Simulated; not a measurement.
CH4BS: results and run times by method

CH4BS has 7 atoms, and is taken here as neutral and with spin multiplicity 2. A run at the CCSD(T)/def2-TZVPP level (160 basis functions) needed 73 s, on 2 threads of an Arm Neoverse V2. Every run below took under five minutes.

Neighbour distances: C–S 1.55 Å, B–S 1.97 Å, C–H 1.08 Å, B–H 1.20 to 1.21 Å. Single points, run with an electronic-structure code. Settings: def2-TZVPP (160 functions); unrestricted. Each one ran with 2 threads of an Arm Neoverse V2.

Method     Energy (hartree)  Correlation energy (hartree)  Wall time  Notes
PBE-D4     −463.19967        –                             2.7 s
r²SCAN-D4  −463.39714        –                             6.0 s
B3LYP-D4   −463.49889        –                             3.9 s
PBE0-D4    −463.23819        –                             3.7 s
ωB97M-V    −463.39451        –                             12 s
CCSD(T)    −462.82669        −0.49960                      73 s       7 frozen orbitals

No ratio to PBE-D4 is drawn for the higher levels, because of different settings or searches for a lower state. ⟨S²⟩ of the unrestricted determinant reaches 1.05, against 0.75 for a pure spin state. The T1 diagnostic reaches 0.049, so coupled cluster is less dependable here than usual.

The CCSD(T) run was launched with:
    dft run in.yaml --threads 2 --pin off --events-out ev --progress --plain --max-ram 4352MiB

Times are wall-clock times, each measured once on a host shared with other jobs, which makes it rough. The program was a development build of December 2026, and later builds may differ in speed. Unless noted, its times include a search for a lower state from other starts. Results belong to these settings; their convergence is not shown here.
